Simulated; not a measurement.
Timings for Be5: PBE, RPA@PBE and more

Be5 has 5 atoms, and is taken here with a charge of +1 and with spin multiplicity 2. A run at the RPA@PBE/def2-TZVP level (95 basis functions) took 1.3 s, on 4 threads of an Arm Neoverse V1, building on an earlier run. Every run below took under ten seconds.

Neighbour distances: Be–Be 2.07 to 2.11 Å. Single points, run with an electronic-structure code. Settings: def2-TZVP (95 functions); unrestricted; started from an earlier run. Each run used 4 threads of an Arm Neoverse V1.

Method   Energy (hartree)  Correlation energy (hartree)  Wall time  Notes
BLYP     −73.27142         –                             1.1 s      no search from other starts
PBE      −73.16168         –                             0.90 s     no search from other starts
r²SCAN   −73.26526         –                             3.8 s      no search from other starts
HF       −72.74903         –                             0.70 s     no search from other starts
B3LYP    −73.32180         –                             2.1 s      no search from other starts
PBE0     −73.17812         –                             2.4 s
MP2      −73.06083         −0.31180                      0.70 s     no frozen orbitals; no search from other starts
RPA@PBE  −73.40130         −0.68086                      1.3 s      no frozen orbitals; no search from other starts

No ratio to PBE is drawn for the higher levels, because of different settings or a start from an earlier run. ⟨S²⟩ of the unrestricted determinant reaches 1.59, against 0.75 for a pure spin state.

The RPA@PBE run was launched with:
    dft run in.yaml --threads 4 --pin off --events-out ev --progress --plain --max-ram 3916MiB

Times are wall-clock times, each measured once on a shared host, where other jobs can slow it. The program was a development build of December 2026, and later builds may differ in speed. Unless noted, its times include a search for a lower state from other starts. The results hold for the settings shown, and need not be converged.
